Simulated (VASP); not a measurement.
How long does r²SCAN take for PtBi2?

The system is a crystal of composition PtBi2. A run at the r²SCAN level (3 atoms, 12×12×8 k mesh) needed 8.7 min in VASP, with 1 MPI rank on an Intel Xeon Platinum 8559C (Emerald Rapids).

Cell: 3 atoms, space group P-3m1, edges of 4.091, 4.091 and 5.627 Å, angles of 90°, 90° and 120°, 27.18 Å³ per atom. Single points with forces and stress, run with VASP 6.6.1. Settings: plane waves to 520 eV with PAW (Bi_d, Pt); no spin polarisation.

Method  k mesh   Gap (eV)  Pressure (GPa)  Largest force (eV/Å)  Wall time  Hardware                                                 Notes
PBE     6×6×4    none      2.4             0.217                 32 s       1 MPI rank, Intel Xeon Platinum 8488C (Sapphire Rapids)
r²SCAN  12×12×8  none      0.1             0.012                 8.7 min    1 MPI rank, Intel Xeon Platinum 8559C (Emerald Rapids)   also fields on a grid

No cost ratio is given, since the runs differ in hardware and settings. The time of r²SCAN includes a first step with PBE, which took 2.1 min.

Each step of the r²SCAN run was launched with:
    mpirun -np 1 vasp_std > vasp.out

Each time is the wall time of a single run on a shared host, where other jobs can slow it. The results hold for the settings shown, and need not be converged.
